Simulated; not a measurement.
# GaSiNH8O3 at 2 levels of theory: results, times and hardware

GaSiNH8O3 (SMILES [NH3+][SiH](O)[O][GaH2-][OH]) has 14 atoms, and is taken here as neutral and with spin multiplicity 1. A run at the r²SCAN-D4/def2-SVP level (146 basis functions) needed 3.6 s, on 2 threads of an Intel Xeon Platinum 8259CL (Cascade Lake). Every run below took under ten seconds.

Neighbour distances include: Ga–O 1.84 to 1.95 Å, Si–O 1.56 to 1.62 Å, Si–N 1.88 Å, Ga–H 1.54 Å. Single points, computed with an electronic-structure code. Each one ran with 2 threads of an Intel Xeon Platinum 8259CL (Cascade Lake).

| Method | Basis | Energy (hartree) | HOMO–LUMO gap (eV) | Wall time | Notes |
| --- | --- | --- | --- | --- | --- |
| r²SCAN-D4 | def2-SVP (146 functions) | −2499.01686 | 5.90 | 3.6 s | no search from other starts |
| HF | STO-3G (55 functions) | −2466.46994 | – | 0.77 s |  |

No cost ratio is given, since the runs differ in settings.

The r²SCAN-D4/def2-SVP run was launched with `dft run input.yaml --threads 2 --pin off --max-ram 6090MiB --events-out events.jsonl --progress --plain --runs-dir runs`.

Times are wall-clock times, each measured once on a host shared with other jobs, which makes it rough. The program was a development build of December 2026, and later builds may differ in speed. Unless noted, its times include a search for a lower state from other starts. Results belong to these settings; their convergence is not shown here.
